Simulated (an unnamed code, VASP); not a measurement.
# PbGeS3 at 2 levels of theory: results, times and hardware

The system is a crystal of composition PbGeS3. A relaxation of cell and atoms at the r²SCAN+rVV10 level (5 atoms, 6×6×6 k mesh) took 17 min in VASP, with 1 MPI rank on an AMD EPYC (Zen 3).

Starting cell: 5 atoms, space group Pm-3m, edges of 4.714 Å, angles of 90°, 20.95 Å³ per atom. Relaxation of cell and atoms, computed with VASP 6.6.1. Settings: plane waves to 550 eV with PAW (Ge_d, Pb_d, S); a 6×6×6 k mesh; no spin polarisation. r²SCAN+rVV10 took 17 min with 1 MPI rank on an AMD EPYC (Zen 3). Result: relaxed volume 21.18 Å³/atom, no gap.

The time of r²SCAN+rVV10 includes a first relaxation with PBE, which took 5.4 min.

Starting cell: 5 atoms, space group Pm-3m, edges of 4.564 Å, angles of 90°, 19.01 Å³ per atom. Relaxation of cell and atoms, run with the unnamed code. Settings: plane waves to 420 eV with PAW; a 6×6×6 k mesh; no spin polarisation; PBEsol. Result: relaxed volume 20.95 Å³/atom, no gap.

Each step of the r²SCAN+rVV10 run was launched with `mpirun -np 1 vasp_std > vasp.out`.

Times are wall-clock times, each measured once on a host shared with other jobs, which makes it rough. Results belong to these settings; their convergence is not shown here.
